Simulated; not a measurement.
# The cost of calculations on C4H12MoS4

C4H12MoS4 has 21 atoms, and is taken here as neutral and with spin multiplicity 3, which need not be its ground state. A run at the MP2/def2-SVP level (219 basis functions) took 14 s, on 4 threads of an Arm Neoverse V1, building on an earlier run. Every run below took under ten minutes.

Neighbour distances: Mo–S 2.30 Å, C–S 1.84 Å, C–H 1.11 Å. Single points, run with an electronic-structure code. Settings: unrestricted; core potential. Each one ran with 4 threads of an Arm Neoverse V1.

| Method | Basis | Energy (hartree) | Correlation energy (hartree) | Wall time | Notes |
| --- | --- | --- | --- | --- | --- |
| PBE-D4 | def2-TZVP (384 functions) | −1820.01670 | – | 23 s | no search from other starts; started from an earlier run |
| r²SCAN-D4 | def2-TZVP (384 functions) | −1820.70554 | – | 40 s | no search from other starts; started from an earlier run |
| HSE06-D4 | def2-TZVP (384 functions) | −1820.07289 | – | 42 s | no search from other starts; started from an earlier run |
| PBE0-D4 | def2-TZVP (384 functions) | −1820.11344 | – | 45 s | no search from other starts; started from an earlier run |
| B2PLYP | def2-mTZVP (233 functions) | −1819.86171 | – | 8.0 min | 24 frozen orbitals; also forces |
| MP2 | def2-SVP (219 functions) | −1817.01866 | −1.46060 | 14 s | 24 frozen orbitals; no search from other starts; started from an earlier run |

No ratio to PBE-D4/def2-TZVP is drawn for the higher levels, because of different settings or a start from an earlier run.

The MP2/def2-SVP run was launched with `dft run in.yaml --threads 4 --pin off --events-out ev --progress --plain --max-ram 6963MiB`.

Each time is the wall time of a single run on a host shared with other jobs, which makes it rough. The program was a development build of December 2026, and later builds may differ in speed. Unless noted, its times include a search for a lower state from other starts. Results belong to these settings; their convergence is not shown here.
